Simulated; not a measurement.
# The cost of calculations on InB3Bi4

The system is a crystal of composition InB3Bi4. A run at the HSE06 level (8 atoms, 4×4×4 k mesh) needed 4.3 min, on 4 threads of an Arm Neoverse V1.

Cell: 8 atoms, space group I-42m, edges of 7.094 Å, angles of 131.3°, 131.3° and 71.4°, 24.68 Å³ per atom. Single points with forces, stress and bands on a path, computed with an electronic-structure code. Settings: no spin polarisation. Hardware for each run: 4 threads of an Arm Neoverse V1.

| Method | Basis | k mesh | Gap (eV) | Pressure (GPa) | Largest force (eV/Å) | Wall time | Notes |
| --- | --- | --- | --- | --- | --- | --- | --- |
| PBE | PAW, 420 eV | 6×6×6 | none | 1.3 | 0.146 | 21 s |  |
| r²SCAN | PAW, 500 eV | 6×6×6 | none | 0.0 | 0.000 | 21 s |  |
| HSE06 | PAW, 420 eV | 4×4×4 | none | −1.1 | 0.037 | 4.3 min | also fields on a grid |

No ratio to PBE is drawn for r²SCAN or HSE06, since the runs differ in settings.

Starting cell: 8 atoms, space group I-42m, edges of 7.146 Å, angles of 131.3°, 131.3° and 71.4°, 25.23 Å³ per atom. Relaxation of cell and atoms, computed with an electronic-structure code. Settings: plane waves to 500 eV with PAW; a 6×6×6 k mesh; no spin polarisation. r²SCAN took 96 s on 4 threads of an Arm Neoverse V1. Result: relaxed volume 24.68 Å³/atom, no gap.

The HSE06 run was launched with `dft run input.yaml --threads 4 --pin off --max-ram 5529MiB --backend cpu --events-out ev --progress --plain --runs-dir out`.

Each time is the wall time of a single run on a host shared with other jobs, which makes it rough. The program was a development build of December 2026, and later builds may differ in speed. Results belong to these settings; their convergence is not shown here.
